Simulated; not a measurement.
Timings for Sb2TeS2: PBE, HSE06 and more

The system is a crystal of composition Sb2TeS2. A run at the HSE06 level (5 atoms, 4×4×4 k mesh) took 41 s, on 4 threads of an Arm Neoverse V1. Every run below took under a minute.

Cell: 5 atoms, space group R-3m, edges of 9.883 Å, angles of 23.5°, 26.91 Å³ per atom. Single points with forces and stress, run with an electronic-structure code. Settings: no spin polarisation. Each one ran with 4 threads of an Arm Neoverse V1.

Method  Basis        k mesh  Gap (eV)  Pressure (GPa)  Largest force (eV/Å)  Wall time  Notes
PBE     PAW, 420 eV  6×6×6   0.93      1.9             0.079                 2.8 s
r²SCAN  PAW, 500 eV  8×8×8   0.92      0.9             0.086                 14 s       also bands on a path
HSE06   PAW, 420 eV  4×4×4   1.35      −0.5            0.337                 41 s

No ratio to PBE is drawn for r²SCAN or HSE06, since the runs differ in settings.

The HSE06 run was launched with:
    dft run input.yaml --threads 4 --pin off --max-ram 4608MiB --backend cpu --events-out ev --progress --plain --runs-dir out

Times are wall-clock times, each measured once on a host shared with other jobs, which makes it rough. The program was a development build of December 2026, and later builds may differ in speed. Gaps are read on the k mesh, which can miss the band edges. The results hold for the settings shown, and need not be converged.
